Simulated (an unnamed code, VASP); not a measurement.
How long does r²SCAN take for TaSbTe4?

The system is a crystal of composition TaSbTe4. A relaxation of cell and atoms at the r²SCAN+rVV10 level (6 atoms, 4×4×6 k mesh) finished in 59 min in VASP, with 1 MPI rank on an Intel Xeon.

Starting cell: 6 atoms, space group Cmmm, edges of 7.010, 7.010 and 3.980 Å, angles of 90°, 90° and 89.9°, 32.60 Å³ per atom. Relaxation of cell and atoms, run with VASP 6.6.1. Settings: plane waves to 550 eV with PAW (Sb, Ta_pv, Te); a 4×4×6 k mesh; no spin polarisation. r²SCAN+rVV10 took 59 min with 1 MPI rank on an Intel Xeon. Result: relaxed volume 33.26 Å³/atom, no gap.

The time of r²SCAN+rVV10 includes a first relaxation with PBE, which took 15 min.

Starting cell: 6 atoms, space group Cmmm, edges of 6.822, 6.822 and 4.570 Å, angles of 90°, 90° and 91.4°, 35.44 Å³ per atom. Relaxation of cell and atoms, computed with the unnamed code. Settings: plane waves to 420 eV with PAW; a 4×4×6 k mesh; no spin polarisation; PBEsol. Result: relaxed volume 32.60 Å³/atom, no gap.

Each step of the r²SCAN+rVV10 run was launched with:
    mpirun -np 1 vasp_std > vasp.out

Each time is the wall time of a single run on a host shared with other jobs, which makes it rough. The unnamed code was a development build of December 2026. The results hold for the settings shown, and need not be converged.
